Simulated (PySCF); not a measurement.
# The cost of calculations on C3H3EuO2

C3H3EuO2 has 9 atoms, and is taken here with a charge of +1 and with spin multiplicity 1. A run at the TPSSh level (116 basis functions) finished in 11 s in PySCF, on 2 threads of an Arm Neoverse V1, building on an earlier run.

Neighbour distances include: Eu–O 2.27 Å, Eu–C 3.29 Å, C–O 1.27 Å, C–C 1.40 Å. Single points with forces, run with PySCF 2.14.0. Settings: Eu lcecp-0-SVP with ECP53, O def2-SVP, C def2-SVP, H def2-SVP (116 functions); density fitting; 7 f electrons in the core, outside the multiplicity; started from an earlier run. Hardware for each run: 2 threads of an Arm Neoverse V1.
- revPBE: 8.2 s; energy −295.58832 hartree, HOMO–LUMO gap 3.16 eV
- TPSSh: 11 s; energy −295.63942 hartree, HOMO–LUMO gap 4.04 eV

No cost ratio is given, because of a start from an earlier run.

The TPSSh run was launched with `OMP_NUM_THREADS=2 python run.py`.

Times are wall-clock times, each measured once on a shared host, where other jobs can slow it. The results hold for the settings shown, and need not be converged.
